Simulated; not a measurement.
# How long does r²SCAN take for C2H5BF?

C2H5BF (SMILES B[CH]CF) has 9 atoms, and is taken here as neutral and with spin multiplicity 2. A run at the r²SCAN-D4/def2-SVP level (81 basis functions) took 1.9 s, on 2 threads of an Arm Neoverse V1. Every run below took under ten seconds.

Neighbour distances include: C–F 1.38 Å, C–C 1.47 Å, B–C 1.51 Å, C–H 1.08 to 1.10 Å. Single points, run with an electronic-structure code. Settings: unrestricted. Each run used 2 threads of an Arm Neoverse V1.

| Method | Basis | Energy (hartree) | Wall time | Notes |
| --- | --- | --- | --- | --- |
| r²SCAN-D4 | def2-SVP (81 functions) | −203.56243 | 1.9 s | no search from other starts |
| HF | STO-3G (25 functions) | −200.06446 | 0.12 s |  |

No ratio is drawn from the two times, since the runs differ in settings.

The r²SCAN-D4/def2-SVP run was launched with `dft run input.yaml --threads 2 --pin off --max-ram 4350MiB --events-out events.jsonl --progress --plain --runs-dir runs`.

Each time is the wall time of a single run on a shared host, where other jobs can slow it. The program was a development build of December 2026, and later builds may differ in speed. Unless noted, its times include a search for a lower state from other starts. The results hold for the settings shown, and need not be converged.
